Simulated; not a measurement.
# NaHf31O63 at 3 levels of theory: results, times and hardware

The system is a supercell of composition NaHf31O63 with a charge of −1 per cell. A run at the HSE06 level (95 atoms, 1×1×1 k mesh) finished in 25 s, on one NVIDIA H100 GPU and 4 threads of an AMD EPYC 7R13 (Zen 3), building on an earlier run.

Cell: 95 atoms, edges of 10.323, 10.425 and 10.705 Å, angles of 90°, 99.7° and 90°, 11.96 Å³ per atom. Single points with forces, run with an electronic-structure code. Settings: a 1×1×1 k mesh; no spin polarisation. Hardware for each run: one NVIDIA H100 GPU and 4 threads of an AMD EPYC 7R13 (Zen 3).
- PBE (plane waves to 420 eV with PAW (an earlier set); started from an earlier run): 2.6 s; gap 3.74 eV, largest force 0.017 eV/Å
- r²SCAN (plane waves to 500 eV with PAW (an earlier set)): 7.4 s; gap 4.12 eV, largest force 0.224 eV/Å
- HSE06 (plane waves to 420 eV with PAW (an earlier set); started from an earlier run; also populations and analysis of states): 25 s; gap 5.23 eV, largest force 0.318 eV/Å

No ratio to PBE is drawn for r²SCAN or HSE06, since the runs differ in settings. The gap is 1.49 eV wider with HSE06 than with PBE.

Each time is the wall time of a single run on a host shared with other jobs, which makes it rough. Other jobs may have used the GPU too. The times of the program are those of a development build of December 2026. Gaps lie between the cell's highest filled and lowest empty level on the k mesh. The results hold for the settings shown, and need not be converged.
